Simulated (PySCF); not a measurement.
# C2H7BGeO3: results and run times by method

C2H7BGeO3 (SMILES C=C([O][GeH3])B(O)O) has 14 atoms, and is taken here as neutral and with spin multiplicity 1. An NMR calculation at the PBE0/pcSseg-1 level (178 basis functions) took 64 s in PySCF, on 1 thread of an Intel Xeon at 2.5 GHz. Every run below took under five minutes.

Neighbour distances include: Ge–O 1.80 Å, C–O 1.35 Å, B–O 1.36 Å, C–C 1.35 Å. NMR calculations, computed with PySCF 2.14.0 (with in-house routines). Settings: pcSseg-1 (178 functions); density fitting. Each one ran with 1 thread of an Intel Xeon at 2.5 GHz.
- PBE0 (continuum solvent, dichloromethane): 64 s; mean C shielding 46.9 ppm, mean H shielding 26.17 ppm, HOMO–LUMO gap 6.24 eV
- WP04: 66 s; mean C shielding 35.0 ppm, mean H shielding 27.10 ppm, HOMO–LUMO gap 5.18 eV

No cost ratio is given, since the runs differ in settings.

Each time is the wall time of a single run on a shared host, where other jobs can slow it. Results belong to these settings; their convergence is not shown here.
